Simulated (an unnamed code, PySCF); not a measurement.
C4H10OSi at 4 levels of theory: results, times and hardware

C4H10OSi (SMILES CC=CCO[SiH3]) has 16 atoms, and is taken here as neutral and with spin multiplicity 1. A TDDFT calculation at the PBE0/def2-SVPD level (207 basis functions) finished in 33 s in PySCF, on 1 thread of an Arm Neoverse V1.

Neighbour distances include: Si–O 1.62 Å, C–O 1.39 Å, C–C 1.32 to 1.50 Å, Si–H 1.45 to 1.47 Å. TDDFT calculations with polarisability, run with PySCF 2.14.0 (with in-house routines). Settings: density fitting. Each one ran with 1 thread of an Arm Neoverse V1.

Method  Basis                      Lowest singlet excitation (eV)  HOMO–LUMO gap (eV)  Wall time  Notes
OLYP    STO-3G (44 functions)      5.09                            5.01                5.9 s      3 singlets
PBE0    def2-SVPD (207 functions)  6.27                            7.24                33 s       6 singlets and 2 triplets; also fields on a grid
WP04    6-311G** (176 functions)   6.48                            6.75                22 s       3 singlets and 2 triplets; continuum solvent, chloroform

No ratio to OLYP/STO-3G is drawn for PBE0/def2-SVPD or WP04/6-311G**, since the runs differ in settings.

Another geometry was used too. Neighbour distances include: Si–O 1.62 Å, C–O 1.40 Å, C–C 1.32 to 1.50 Å, Si–H 1.45 to 1.47 Å. Single point, run with the unnamed code. Settings: def2-SVP (138 functions); no search from other starts; r²SCAN-D4 on 4 threads of an Arm Neoverse N1. Result: energy −522.71851 hartree.

The r²SCAN-D4/def2-SVP run was launched with:
    dft run input.yaml --threads 4 --pin off --max-ram 7830MiB --events-out events.jsonl --progress --plain --runs-dir runs

Times are wall-clock times, each measured once on a shared host, where other jobs can slow it. Results belong to these settings; their convergence is not shown here.
